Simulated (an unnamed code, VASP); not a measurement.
# Timings for Sn32C32H: HSE06

The system is a supercell of composition Sn32C32H with a charge of −1 per cell. A run at the HSE06 level (65 atoms, 1×1×1 shifted k mesh) finished in 20 s in the unnamed code, on one NVIDIA GB200 GPU and 8 threads of an Arm Neoverse V2.

Cell: 65 atoms, edges of 10.068 Å, angles of 90°, 15.70 Å³ per atom. Single point with forces, populations and analysis of states, computed with the unnamed code. Settings: plane waves to 420 eV with PAW; a 1×1×1 shifted k mesh; no spin polarisation; symmetry off. HSE06 took 20 s on one NVIDIA GB200 GPU and 8 threads of an Arm Neoverse V2. Result: gap 2.90 eV, largest force 0.100 eV/Å.

The cell is the same as above. Single point with forces, stress and fields on a grid, run with VASP 6.6.1. Settings: plane waves to 520 eV with PAW (C, H, Sn_d); a 1×1×1 shifted k mesh; no spin polarisation; symmetry off. PBEsol result: largest force 0.044 eV/Å.

The HSE06 run was launched with `dft run in.yaml --threads 8 --pin off --max-ram 118750MiB --runs-dir r --events-out ev --progress --plain --backend cuda --devices 0, --max-vram 170GiB`.

Each time is the wall time of a single run on a shared host, where other jobs can slow it. Other jobs may have used the GPU too. The unnamed code was a development build of December 2026, and later builds may differ in speed. Gaps lie between the cell's highest filled and lowest empty level on the k mesh. Results belong to these settings; their convergence is not shown here.
